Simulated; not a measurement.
# NiSi31C32 at 2 levels of theory: results, times and hardware

The system is a supercell of composition NiSi31C32 with a charge of −1 per cell. A run at the HSE06 level (64 atoms, 1×1×1 shifted k mesh) finished in 39 s, on one NVIDIA GB300 GPU and 8 threads of an Arm Neoverse V2.

Cell: 64 atoms, edges of 8.714 Å, angles of 90°, 10.34 Å³ per atom. Single point with forces, populations and analysis of states, run with an electronic-structure code. Settings: plane waves to 420 eV with PAW; a 1×1×1 shifted k mesh; spin-polarised; symmetry off; total moment held. HSE06 took 39 s on one NVIDIA GB300 GPU and 8 threads of an Arm Neoverse V2. Result: largest force 0.571 eV/Å.

At one k point in this cell, the results of HSE06 may be off. The forces show that the atoms are well away from equilibrium.

Starting cell: 64 atoms, edges of 8.714 Å, angles of 90°, 10.34 Å³ per atom. Its atoms' positions may differ from those above. Relaxation of the atoms, computed with an electronic-structure code. Further output: populations. Settings: plane waves to 420 eV with PAW; a 1×1×1 shifted k mesh; spin-polarised; symmetry off. PBEsol took 46 s on 7 threads of an Arm Neoverse V2. Result: gap 0.42 eV, net moment 3.00 μB.

The HSE06 run was launched with `dft run in.yaml --threads 8 --pin off --max-ram 118750MiB --runs-dir r --events-out ev --progress --plain --backend cuda --devices 0,`.

Each time is the wall time of a single run on a host shared with other jobs, which makes it rough. Other jobs may have used the GPU too. The times of the program are those of a development build of December 2026. With spin, its times can include a search for a lower state. Gaps lie between the cell's highest filled and lowest empty level on the k mesh. The 1×1×1 mesh is coarse, and a denser one would cost more. The results hold for the settings shown, and need not be converged.
